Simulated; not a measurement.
# What PBE0 and CCSD(T) cost for CH6BKSi

CH6BKSi has 10 atoms, and is taken here as neutral and with spin multiplicity 1. A run at the CCSD(T)/def2-SVP level (100 basis functions) finished in 4.8 s, on 2 threads of an Arm Neoverse V2. Every run below took under ten seconds.

Neighbour distances include: K–Si 3.43 Å, K–C 3.04 Å, K–B 2.80 Å, B–Si 2.01 Å. Single points, run with an electronic-structure code. Each run used 2 threads of an Arm Neoverse V2.

| Method | Basis | Energy (hartree) | Correlation energy (hartree) | HOMO–LUMO gap (eV) | Dipole (D) | Wall time | Notes |
| --- | --- | --- | --- | --- | --- | --- | --- |
| PBE0 | def2-TZVPD (207 functions) | −955.62182 | – | 3.91 | 9.40 | 6.3 s | also forces |
| MP2 | def2-TZVPP (221 functions) | −954.73823 | −0.59232 | – | – | 3.6 s | 12 frozen orbitals |
| CCSD(T) | def2-SVP (100 functions) | −954.36561 | −0.46840 | – | – | 4.8 s | 12 frozen orbitals |

No ratio to PBE0/def2-TZVPD is drawn for MP2/def2-TZVPP or CCSD(T)/def2-SVP, since the runs differ in settings.

The CCSD(T)/def2-SVP run was launched with `dft run input.yaml --threads 2 --pin off --max-ram 4350MiB --events-out events.jsonl --progress --plain --runs-dir runs`.

Times are wall-clock times, each measured once on a shared host, where other jobs can slow it. The program was a development build of December 2026, and later builds may differ in speed. Unless noted, its times include a search for a lower state from other starts. The results hold for the settings shown, and need not be converged.
